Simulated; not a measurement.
# InSnSi2H3 at 2 levels of theory: results, times and hardware

InSnSi2H3 has 7 atoms, and is taken here with a charge of +1 and with spin multiplicity 2. A run at the r²SCAN-D4/def2-SVP level (103 basis functions) finished in 5.1 s, on 2 threads of an Intel Xeon Platinum 8259CL (Cascade Lake). Every run below took under a minute.

Neighbour distances: Sn–Si 2.63 Å, Si–Si 2.37 Å, Si–H 1.61 Å. No bond of normal length joins In, SnSi2H, H and H, which come within 2.33 Å. Single points, run with an electronic-structure code. Settings: unrestricted. Each one ran with 2 threads of an Intel Xeon Platinum 8259CL (Cascade Lake).

| Method | Basis | Energy (hartree) | Wall time | Notes |
| --- | --- | --- | --- | --- |
| r²SCAN-D4 | def2-SVP (103 functions) | −984.76673 | 5.1 s | no search from other starts; core potential |
| HF | STO-3G (75 functions) | −12218.68251 | 26 s |  |

No ratio is drawn from the two times, since the runs differ in settings. ⟨S²⟩ of the unrestricted determinant reaches 0.98, against 0.75 for a pure spin state.

The r²SCAN-D4/def2-SVP run was launched with `dft run input.yaml --threads 2 --pin off --max-ram 4350MiB --events-out events.jsonl --progress --plain --runs-dir runs`.

Times are wall-clock times, each measured once on a shared host, where other jobs can slow it. The program was a development build of December 2026, and later builds may differ in speed. Unless noted, its times include a search for a lower state from other starts. Results belong to these settings; their convergence is not shown here.
